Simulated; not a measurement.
# How long does r²SCAN take for C4H11N?

C4H11N (SMILES [CH2-][NH2+]C(C)C) has 16 atoms, and is taken here as neutral and with spin multiplicity 1. A run at the r²SCAN-D4/def2-SVP level (125 basis functions) took 1.2 s, on 2 threads of an Intel Xeon 6975P-C (Granite Rapids).

Neighbour distances: C–N 1.39 to 1.80 Å, C–C 1.50 Å, N–H 1.02 Å, C–H 1.08 to 1.09 Å. Single points, run with an electronic-structure code. Each run used 2 threads of an Intel Xeon 6975P-C (Granite Rapids).

| Method | Basis | Energy (hartree) | Wall time | Notes |
| --- | --- | --- | --- | --- |
| r²SCAN-D4 | def2-SVP (125 functions) | −213.39517 | 1.2 s | no search from other starts |
| HF | STO-3G (36 functions) | −209.57214 | 0.16 s |  |

No ratio is drawn from the two times, since the runs differ in settings.

The r²SCAN-D4/def2-SVP run was launched with `dft run input.yaml --threads 2 --pin off --max-ram 4350MiB --events-out events.jsonl --progress --plain --runs-dir runs`.

Each time is the wall time of a single run on a shared host, where other jobs can slow it. The times of the program are those of a development build of December 2026. Unless noted, its times include a search for a lower state from other starts. The results hold for the settings shown, and need not be converged.
